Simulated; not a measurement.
# What PBE and r²SCAN cost for Ti2MoTe2

The system is a crystal of composition Ti2MoTe2. A run at the r²SCAN level (5 atoms, 8×8×6 k mesh) took 28 s, on 1 thread of an Intel Xeon 6975P-C (Granite Rapids).

Cell: 5 atoms, space group P4mm, edges of 4.129, 4.129 and 6.594 Å, angles of 90°, 22.48 Å³ per atom. Single points with forces and stress, computed with an electronic-structure code. Settings: an 8×8×6 k mesh; no spin polarisation. Each one ran with 1 thread of an Intel Xeon 6975P-C (Granite Rapids).

| Method | Basis | Gap (eV) | Pressure (GPa) | Largest force (eV/Å) | Wall time | Notes |
| --- | --- | --- | --- | --- | --- | --- |
| PBE | PAW, 420 eV | none | 0.0 | 0.001 | 85 s | also bands on a path, DOS, Bader charges, populations and fields on a grid |
| r²SCAN | PAW, 500 eV | none | −0.9 | 0.180 | 28 s |  |

No cost ratio is given, since the runs differ in settings.

The r²SCAN run was launched with `dft run input.yaml --threads 1 --pin off --max-ram 2560MiB --backend cpu --events-out ev --progress --plain --runs-dir out`.

Times are wall-clock times, each measured once on a shared host, where other jobs can slow it. The program was a development build of December 2026, and later builds may differ in speed. The results hold for the settings shown, and need not be converged.
